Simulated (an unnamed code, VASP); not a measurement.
# What r²SCAN cost for K2SrS2

The system is a crystal of composition K2SrS2. A relaxation of cell and atoms at the r²SCAN+rVV10 level (10 atoms, 6×2×6 k mesh) needed 3.2 min in the unnamed code, on 4 threads of an Arm Neoverse V2.

Starting cell: 10 atoms, space group P6_3mc, edges of 4.596, 15.945 and 4.599 Å, angles of 90°, 120° and 90°, 29.19 Å³ per atom. Relaxation of cell and atoms, computed with the unnamed code. Further output: fields on a grid. Settings: plane waves to 500 eV with PAW; a 6×2×6 k mesh; no spin polarisation. r²SCAN+rVV10 took 3.2 min on 4 threads of an Arm Neoverse V2. Result: relaxed volume 29.01 Å³/atom, gap 3.27 eV.

The cell is the same as at the start above. Single point with forces, stress and fields on a grid, run with VASP 6.6.1. Settings: plane waves to 500 eV with PAW (K_sv, S, Sr_sv); a 6×2×4 k mesh; no spin polarisation; PBEsol. Result: gap 2.56 eV, pressure 0.1 GPa, largest force 0.015 eV/Å.

The r²SCAN+rVV10 run was launched with `dft run input.yaml --threads 4 --pin off --max-ram 4608MiB --backend cpu --events-out ev --progress --plain --runs-dir out`.

Each time is the wall time of a single run on a host shared with other jobs, which makes it rough. The times of the unnamed code are those of a development build of December 2026. Gaps are read on the k mesh, which can miss the band edges. The results hold for the settings shown, and need not be converged.
